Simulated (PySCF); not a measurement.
C3H7NSi: results and run times by method

C3H7NSi (SMILES C=C[SiH2]N=C) has 12 atoms, and is taken here as neutral and with spin multiplicity 1. An NMR calculation at the PBE0/pcSseg-1 level (127 basis functions) finished in 24 s in PySCF, on 1 thread of an Arm Neoverse N1. Every run below took under a minute.

Neighbour distances include: Si–N 1.73 Å, Si–C 1.88 Å, C–N 1.25 Å, C–C 1.32 Å. NMR calculation with field gradients and fields on a grid, run with PySCF 2.14.0 (with in-house routines). Settings: pcSseg-1 (127 functions); density fitting. PBE0 took 24 s on 1 thread of an Arm Neoverse N1. Result: mean C shielding 35.0 ppm, mean H shielding 24.95 ppm, HOMO–LUMO gap 6.08 eV.

Another geometry was used too. Neighbour distances include: Si–N 1.72 Å, Si–C 1.88 Å, C–N 1.25 Å, C–C 1.32 Å. Single point, computed with PySCF 2.14.0. Settings: def2-SVP (109 functions). BLYP took 35 s on 1 thread of an Arm Neoverse V1. Result: energy −462.42312 hartree, HOMO–LUMO gap 3.68 eV, dipole 1.02 D.

Times are wall-clock times, each measured once on a shared host, where other jobs can slow it. Results belong to these settings; their convergence is not shown here.
